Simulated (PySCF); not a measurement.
# Timings for CH10B2SSi: HF, CCSD(T) and more

CH10B2SSi has 15 atoms, and is taken here as neutral and with spin multiplicity 1. A run at the CCSD(T)/def2-SVP level (128 basis functions) needed 4.0 min in PySCF, on 1 thread of an Intel Xeon at 2.5 GHz (Skylake/Cascade Lake).

Neighbour distances include: Si–S 2.29 Å, C–S 1.82 Å, B–S 1.93 Å, B–Si 1.97 Å. Single points, computed with PySCF 2.14.0. Hardware for each run: 1 thread of an Intel Xeon at 2.5 GHz (Skylake/Cascade Lake).
- HF (def2-SVP, 128 functions; also forces): 55 s; energy −779.19210 hartree, HOMO–LUMO gap 12.97 eV, dipole 3.04 D
- B3LYP (6-31G*, 103 functions; Cartesian functions; also forces): 1.9 min; energy −781.49534 hartree, HOMO–LUMO gap 6.21 eV, dipole 2.85 D
- PBE0 (def2-SVP, 128 functions; also forces): 2.1 min; energy −780.80771 hartree, HOMO–LUMO gap 6.64 eV, dipole 2.91 D
- B2PLYP (def2-SVP, 128 functions; 13 frozen orbitals): 69 s; energy −780.79161 hartree
- CCSD(T) (def2-SVP, 128 functions; 13 frozen orbitals): 4.0 min; energy −779.88744 hartree, correlation energy −0.69534 hartree

At the same numerical settings on the same kind of machine, CCSD(T)/def2-SVP took about 3.5 times as long as B2PLYP/def2-SVP.

The CCSD(T)/def2-SVP run was launched with `OMP_NUM_THREADS=1 python input.py`.

Times are wall-clock times, each measured once on a host shared with other jobs, which makes it rough. The results hold for the settings shown, and need not be converged.
